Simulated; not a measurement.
# How long does CCSD(T) take for C3Cl?

C3Cl has 4 atoms, and is taken here as neutral and with spin multiplicity 2. A run at the CCSD(T)/def2-TZVPP level (135 basis functions) took 33 s, on 2 threads of an Intel Xeon Platinum 8175M (Skylake).

Neighbour distances: C–Cl 1.65 Å, C–C 1.37 Å. Single points, computed with an electronic-structure code. Settings: def2-TZVPP (135 functions); unrestricted. Hardware for each run: 2 threads of an Intel Xeon Platinum 8175M (Skylake).
- PBE-D4: 6.5 s; energy −574.02137 hartree
- r²SCAN-D4: 6.0 s; energy −574.24910 hartree
- B3LYP-D4: 4.5 s; energy −574.36221 hartree
- PBE0-D4: 4.5 s; energy −574.05491 hartree
- ωB97M-V: 14 s; energy −574.28662 hartree
- CCSD(T) (8 frozen orbitals): 33 s; energy −573.59442 hartree, correlation energy −0.65602 hartree

No ratio to PBE-D4 is drawn for the higher levels, because of different settings or searches for a lower state.

The CCSD(T) run was launched with `dft run in.yaml --threads 2 --pin off --events-out ev --progress --plain --max-ram 4352MiB`.

Times are wall-clock times, each measured once on a host shared with other jobs, which makes it rough. The program was a development build of December 2026, and later builds may differ in speed. Unless noted, its times include a search for a lower state from other starts. Results belong to these settings; their convergence is not shown here.
